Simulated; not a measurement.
# Timings for AgInSe2: PBE, HSE06 and more

The system is a crystal of composition AgInSe2. A run at the HSE06 level (4 atoms, 4×4×4 k mesh) needed 83 s, on 4 threads of an Arm Neoverse V2. Every run below took under five minutes.

Cell: 4 atoms, space group C222, edges of 4.220, 4.220 and 6.298 Å, angles of 90°, 90° and 87°, 28.00 Å³ per atom. Single points with forces, stress and bands on a path, computed with an electronic-structure code. Settings: no spin polarisation. Each run used 4 threads of an Arm Neoverse V2.
- PBE (plane waves to 420 eV with PAW; 6×6×4 mesh): 4.0 s; no gap, pressure 1.7 GPa, largest force 0.205 eV/Å
- r²SCAN (plane waves to 500 eV with PAW; 6×6×4 mesh): 9.1 s; gap 0.13 eV, pressure 0.0 GPa, largest force 0.004 eV/Å
- HSE06 (plane waves to 420 eV with PAW; 4×4×4 mesh): 83 s; gap 0.66 eV, pressure 0.3 GPa, largest force 0.138 eV/Å

No ratio to PBE is drawn for r²SCAN or HSE06, since the runs differ in settings.

The HSE06 run was launched with `dft run input.yaml --threads 4 --pin off --max-ram 3686MiB --backend cpu --events-out ev --progress --plain --runs-dir out`.

Each time is the wall time of a single run on a shared host, where other jobs can slow it. The times of the program are those of a development build of December 2026. Gaps are read on the k mesh, which can miss the band edges. The results hold for the settings shown, and need not be converged.
